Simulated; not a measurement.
Timings for C28H34: PBE, PBE0 and more

C28H34 has 62 atoms, and is taken here with a charge of −1 and with spin multiplicity 2. A run at the PBE0-D4/def2-SVP level (562 basis functions) needed 18 s, on one NVIDIA H100 GPU and 2 threads of an AMD EPYC 7R13 (Zen 3). Every run below took under a minute.

Neighbour distances: C–C 1.53 to 1.58 Å, C–H 1.11 Å. Single points, run with an electronic-structure code. Settings: def2-SVP (562 functions); unrestricted; no search from other starts; density fitting. Each run used one NVIDIA H100 GPU and 2 threads of an AMD EPYC 7R13 (Zen 3).

Method   Energy (hartree)  Wall time  Notes
PBE-D4   −1085.37590       16 s       started from an earlier run
PBE0-D4  −1085.54993       18 s
ωB97M-V  −1086.23482       21 s       started from an earlier run

No ratio to PBE-D4 is drawn for PBE0-D4 or ωB97M-V, because of different settings or a start from an earlier run. The highest filled level lies above zero in at least one run, where the extra charge is then held only by the finite basis. A busy host probably lengthened the runs of PBE-D4 and PBE0-D4.

The PBE0-D4 run was launched with:
    dft run in.yaml --threads 2 --pin off --events-out ev --progress --plain --max-ram 32768MiB --backend cuda --devices 0, --max-vram 18GiB

Each time is the wall time of a single run on a shared host, where other jobs can slow it. Other jobs may have used the GPU too. The program was a development build of December 2026, and later builds may differ in speed. Results belong to these settings; their convergence is not shown here.
